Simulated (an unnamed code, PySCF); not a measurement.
# CH7ClOSi2: results and run times by method

CH7ClOSi2 has 12 atoms, and is taken here with a charge of +1 and with spin multiplicity 2.

Neighbour distances include: C–Cl 1.79 Å, Si–O 1.63 to 1.64 Å, Si–C 1.88 Å, Si–H 1.48 to 1.49 Å. Single points with forces, computed with the unnamed code. Settings: unrestricted. Hardware for each run: 4 threads of an Arm Neoverse V1.

| Method | Basis | Energy (hartree) | Wall time |
| --- | --- | --- | --- |
| PBEsol-D4 | def2-SVP (117 functions) | −1153.19697 | 12 s |
| r²SCAN | def2-mTZVP (130 functions) | −1156.34704 | 14 s |

No cost ratio is given, since the runs differ in settings.

Another geometry was used too. Neighbour distances include: C–Cl 1.71 Å, Si–O 1.59 to 1.67 Å, Si–C 2.05 Å, Si–H 1.45 to 1.47 Å. Single point, run with PySCF 2.14.0 (with in-house routines). Settings: def2-TZVP (215 functions); unrestricted; density fitting; PBE0-D3(BJ). Result: energy −1156.01441 hartree.

The r²SCAN/def2-mTZVP run was launched with `dft run in.yaml --threads 4 --pin off --events-out ev --progress --plain --max-ram 10444MiB`.

Times are wall-clock times, each measured once on a shared host, where other jobs can slow it. The times of the unnamed code are those of a development build of December 2026. Unless noted, its times include a search for a lower state from other starts. Results belong to these settings; their convergence is not shown here.
